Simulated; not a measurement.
# How long does CCSD(T) take for CSi3?

CSi3 has 4 atoms, and is taken here as neutral and with spin multiplicity 3, which need not be its ground state. A run at the CCSD(T)/def2-TZVPP level (157 basis functions) took 14 s, on 4 threads of an Arm Neoverse V2, building on an earlier run.

Neighbour distances: Si–Si 2.35 to 2.42 Å, Si–C 1.78 Å. Single points, computed with an electronic-structure code. Settings: unrestricted; no search from other starts. Each run used 4 threads of an Arm Neoverse V2.

| Method | Basis | Energy (hartree) | Correlation energy (hartree) | Wall time | Notes |
| --- | --- | --- | --- | --- | --- |
| LDA | def2-TZVP (142 functions) | −902.65674 | – | 0.85 s | started from an earlier run |
| PBE-D4 | def2-TZVP (142 functions) | −905.98149 | – | 1.6 s | started from an earlier run |
| r²SCAN-D4 | def2-TZVP (142 functions) | −906.35299 | – | 4.5 s | started from an earlier run |
| HF | STO-3G (32 functions) | −893.96248 | – | 0.20 s |  |
| B3LYP-D4 | def2-TZVP (142 functions) | −906.50577 | – | 2.3 s | started from an earlier run |
| PBE0-D4 | def2-TZVP (142 functions) | −906.04280 | – | 2.3 s | started from an earlier run |
| r²SCANh-D4 | def2-TZVP (142 functions) | −906.34182 | – | 6.0 s | started from an earlier run |
| MP2 | def2-TZVP (142 functions) | −904.92842 | −0.41205 | 2.6 s | 16 frozen orbitals; started from an earlier run |
| RPA@PBE | def2-TZVP (142 functions) | −905.21872 | −0.76378 | 2.5 s | 16 frozen orbitals; started from an earlier run |
| CCSD(T) | def2-TZVPP (157 functions) | −905.01610 | −0.49955 | 14 s | 16 frozen orbitals; started from an earlier run |

No ratio to PBE-D4/def2-TZVP is drawn for the higher levels, because of different settings or a start from an earlier run. ⟨S²⟩ of the unrestricted determinant reaches 2.46, against 2.00 for a pure spin state. The T1 diagnostic reaches 0.074, so coupled cluster is less dependable here than usual.

The CCSD(T)/def2-TZVPP run was launched with `dft run in.yaml --threads 4 --pin off --events-out ev --progress --plain --max-ram 3916MiB`.

Times are wall-clock times, each measured once on a shared host, where other jobs can slow it. The program was a development build of December 2026, and later builds may differ in speed. Results belong to these settings; their convergence is not shown here.
